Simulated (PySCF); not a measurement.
How long does PBE0 take for C10H8S?

C10H8S (SMILES c1ccc(-c2cccs2)cc1) has 19 atoms, and is taken here as neutral and with spin multiplicity 1. An NMR calculation at the PBE0/pcSseg-1 level (234 basis functions) took 46 s in PySCF, on 1 thread of an Intel Xeon Platinum 8488C (Sapphire Rapids). Every run below took under five minutes.

Neighbour distances: C–S 1.71 to 1.74 Å, C–C 1.37 to 1.46 Å, C–H 1.09 Å. NMR calculations, run with PySCF 2.14.0 (with in-house routines). Settings: density fitting.

Method    Basis                     Mean C shielding (ppm)  Mean H shielding (ppm)  HOMO–LUMO gap (eV)  Wall time  Hardware                                                Notes
PBE0      pcSseg-1 (234 functions)  49.9                    23.51                   4.91                46 s       1 thread, Intel Xeon Platinum 8488C (Sapphire Rapids)   continuum solvent, dimethylsulfoxide
mPW1PW91  pcSseg-2 (515 functions)  45.1                    23.71                   4.84                2.0 min    2 threads, Intel Xeon Platinum 8488C (Sapphire Rapids)

No ratio is drawn from the two times, since the runs differ in hardware and settings.

Each time is the wall time of a single run on a host shared with other jobs, which makes it rough. Results belong to these settings; their convergence is not shown here.
